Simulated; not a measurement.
C2H3Ca: results and run times by method

C2H3Ca has 6 atoms, and is taken here with a charge of +1 and with spin multiplicity 1. A run at the r²SCAN-D4/def2-SVP level (67 basis functions) finished in 1.5 s, on 1 thread of an Arm Neoverse V2. Every run below took under ten seconds.

Neighbour distances: Ca–C 2.62 to 2.66 Å, C–C 1.20 Å, Ca–H 1.72 Å, C–H 1.07 to 1.08 Å. Single points, run with an electronic-structure code. Each run used 1 thread of an Arm Neoverse V2.

Method     Basis                    Energy (hartree)  Wall time  Notes
r²SCAN-D4  def2-SVP (67 functions)  −755.03132        1.5 s      no search from other starts
HF         STO-3G (26 functions)    −746.20656        0.12 s

No cost ratio is given, since the runs differ in settings.

The r²SCAN-D4/def2-SVP run was launched with:
    dft run input.yaml --threads 1 --pin off --max-ram 2610MiB --events-out events.jsonl --progress --plain --runs-dir runs

Times are wall-clock times, each measured once on a shared host, where other jobs can slow it. The times of the program are those of a development build of December 2026. Unless noted, its times include a search for a lower state from other starts. The results hold for the settings shown, and need not be converged.
